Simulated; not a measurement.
How long does HSE06 take for C8H8CuN2O2?

C8H8CuN2O2 has 21 atoms, and is taken here with a charge of +1 and with spin multiplicity 1. A run at the HSE06-D4/def2-TZVP level (465 basis functions) needed 7.0 s, on one NVIDIA H100 GPU and 2 threads of an AMD EPYC 7R13 (Zen 3), building on an earlier run. Every run below took under a minute.

Neighbour distances include: Cu–O 1.96 Å, Cu–N 1.97 Å, C–O 1.29 Å, C–N 1.31 Å. Single points, run with an electronic-structure code. Settings: def2-TZVP (465 functions); no search from other starts; density fitting; started from an earlier run. Each one ran with one NVIDIA H100 GPU and 2 threads of an AMD EPYC 7R13 (Zen 3).

Method        Energy (hartree)  HOMO–LUMO gap (eV)  Wall time
PBE-D4        −2209.26872       0.57                9.0 s
r²SCAN-D4     −2209.84372       0.62                7.5 s
CAM-B3LYP-D4  −2209.97166       3.95                8.5 s
HSE06-D4      −2209.21109       1.23                7.0 s
LC-ωPBE       −2209.49617       5.86                11 s

No ratio to PBE-D4 is drawn for the higher levels, because of a start from an earlier run.

The HSE06-D4 run was launched with:
    dft run in.yaml --threads 2 --pin off --events-out ev --progress --plain --max-ram 32768MiB --backend cuda --devices 0, --max-vram 18GiB

Each time is the wall time of a single run on a host shared with other jobs, which makes it rough. Other jobs may have used the GPU too. The program was a development build of December 2026, and later builds may differ in speed. Results belong to these settings; their convergence is not shown here.
